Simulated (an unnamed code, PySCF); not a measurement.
# CH5MgNO: results and run times by method

CH5MgNO (SMILES C[NH][Mg][OH]) has 9 atoms, and is taken here as neutral and with spin multiplicity 1. An NMR calculation at the PBE0/pcSseg-2 level (206 basis functions) needed 32 s in PySCF, on 1 thread of an Arm Neoverse N1.

Neighbour distances include: Mg–O 1.77 Å, Mg–N 1.89 Å, C–N 1.44 Å, O–H 0.95 Å. NMR calculation with field gradients and a triplet excitation, run with PySCF 2.14.0 (with in-house routines). Settings: pcSseg-2 (206 functions); density fitting. PBE0 took 32 s on 1 thread of an Arm Neoverse N1. Result: mean C shielding 145.7 ppm, mean H shielding 29.70 ppm, HOMO–LUMO gap 4.82 eV.

Neighbour distances at the start include: Mg–O 1.69 Å, Mg–N 1.91 Å, C–N 1.44 Å, O–H 0.95 Å. Geometry optimisation, computed with the unnamed code. Settings: def2-SVP (85 functions); LDA on 1 thread of an Arm Neoverse V1. Result: energy −368.68402 hartree, dipole 0.78 D.

Times are wall-clock times, each measured once on a shared host, where other jobs can slow it. Results belong to these settings; their convergence is not shown here.
